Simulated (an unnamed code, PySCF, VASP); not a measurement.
# PH3 at 8 levels of theory: results, times and hardware

The system is PH3 in a periodic box. A run at the G₀W₀@PBE0 level (4 atoms, 1×1×1 k mesh) finished in PySCF, on 2 threads of an Intel Xeon at 2.7 GHz, building on an earlier run.

Cell: 4 atoms, edges of 12.458, 12.958 and 13.458 Å, angles of 90°. Single points, run with the unnamed code. Settings: a 1×1×1 k mesh; no spin polarisation. Each run used one NVIDIA H100 GPU and 2 threads of an AMD EPYC 7R13 (Zen 3).

| Method | Basis | Gap (eV) | Largest force (eV/Å) | Wall time | Notes |
| --- | --- | --- | --- | --- | --- |
| PBE | PAW, 420 eV | 6.04 | 0.014 | 7.5 s | also forces |
| revPBE-D3(BJ) | PAW, 420 eV | 5.97 | 0.039 | 12 s | also forces |
| r²SCAN | PAW, 500 eV | 6.82 | 0.412 | 14 s | also forces |
| HSE06-D3(BJ) | PAW, 420 eV | 6.97 | – | 26 s |  |

No ratio to PBE is drawn for r²SCAN or HSE06-D3(BJ), since the runs differ in settings. The gap is 0.93 eV wider with HSE06-D3(BJ) than with PBE.

Another structure of this composition: 4 atoms, edges of 11.000 Å, angles of 90°. Single points, computed with PySCF 2.14.0. Settings: Gaussian basis def2-svp (all-electron); a 1×1×1 k mesh; no spin polarisation; integrals read from an earlier run. Each one ran with 2 threads of an Intel Xeon at 2.7 GHz.

| Method | Gap (eV) | Correlation energy (eV/atom) | Notes |
| --- | --- | --- | --- |
| RPA@PBE | – | −1.755 | 5 frozen bands |
| G₀W₀@PBE0 | 13.71 | – | 5 frozen bands |

The 13.71 eV of G₀W₀@PBE0 is a quasiparticle gap; its starting point has 9.06 eV.

The cell is the same as just above. Single points with forces and stress, computed with VASP 6.6.1. Settings: plane waves to 520 eV with PAW (H, P); a 1×1×1 k mesh; no spin polarisation. Each run used 1 MPI rank on an Intel Xeon Platinum 8488C (Sapphire Rapids).

| Method | Gap (eV) | Largest force (eV/Å) | Notes |
| --- | --- | --- | --- |
| PBE | 5.96 | 0.352 |  |
| SCAN-D3(BJ) | 6.74 | 0.200 |  |
| B3LYP-D3(BJ) | 7.16 | 0.240 | PRECFOCK = Fast |

From PBE to B3LYP-D3(BJ) the gap goes from 5.96 to 7.16 eV.

The G₀W₀@PBE0 run was launched with `OMP_NUM_THREADS=2 python -u run.py > log`.

Times are wall-clock times, each measured once on a shared host, where other jobs can slow it. Other jobs may have used the GPU too. The unnamed code was a development build of December 2026, and later builds may differ in speed. Gaps lie between the cell's highest filled and lowest empty level on the k mesh. The results hold for the settings shown, and need not be converged.
